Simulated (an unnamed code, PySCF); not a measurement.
Timings for C3H10BP: PBE and more

C3H10BP (SMILES CC(C)BP) has 15 atoms, and is taken here as neutral and with spin multiplicity 1.

Neighbour distances include: B–P 1.88 Å, C–C 1.53 to 1.54 Å, B–C 1.57 Å, P–H 1.42 Å. NMR calculations, computed with PySCF 2.14.0 (with in-house routines). Settings: pcSseg-1 (142 functions); density fitting.

Method  Mean C shielding (ppm)  Mean H shielding (ppm)  HOMO–LUMO gap (eV)  Wall time  Hardware
KT3     158.6                   29.15                   4.09                16 s       1 thread, Arm Neoverse V2
PBE     155.7                   28.93                   3.99                15 s       1 thread, Arm Neoverse V2
B3LYP   155.8                   29.22                   5.58                11 s       1 thread, Arm Neoverse V2
PBE0    161.9                   29.06                   5.98                10 s       1 thread, Arm Neoverse V1

At the same numerical settings on the same kind of machine, B3LYP took about 0.72 times as long as PBE. A ratio under one can come from fewer iterations or a quieter host. No ratio to PBE is drawn for PBE0, since the runs differ in hardware.

Another geometry was used too. Neighbour distances include: B–P 1.89 Å, C–C 1.53 to 1.54 Å, B–C 1.57 Å, P–H 1.42 Å. Single points, run with the unnamed code. Each run used 2 threads of an Intel Xeon at 2.7 GHz.

Method   Basis                       Energy (hartree)  Correlation energy (hartree)  Notes
MP2      def2-TZVPP (306 functions)  −485.69087        −0.79100                      9 frozen orbitals
CCSD(T)  def2-SVP (124 functions)    −485.37106        −0.74222                      9 frozen orbitals

Another geometry was used too. Neighbour distances include: B–P 1.87 Å, C–C 1.53 to 1.54 Å, B–C 1.59 Å, P–H 1.38 Å. Single point, computed with the unnamed code. Settings: def2-SVP (124 functions); no search from other starts; r²SCAN-D4. Result: energy −486.18830 hartree.

The CCSD(T)/def2-SVP run was launched with:
    dft run input.yaml --threads 2 --pin off --max-ram 4350MiB --events-out events.jsonl --progress --plain --runs-dir runs

Each time is the wall time of a single run on a host shared with other jobs, which makes it rough. The results hold for the settings shown, and need not be converged.
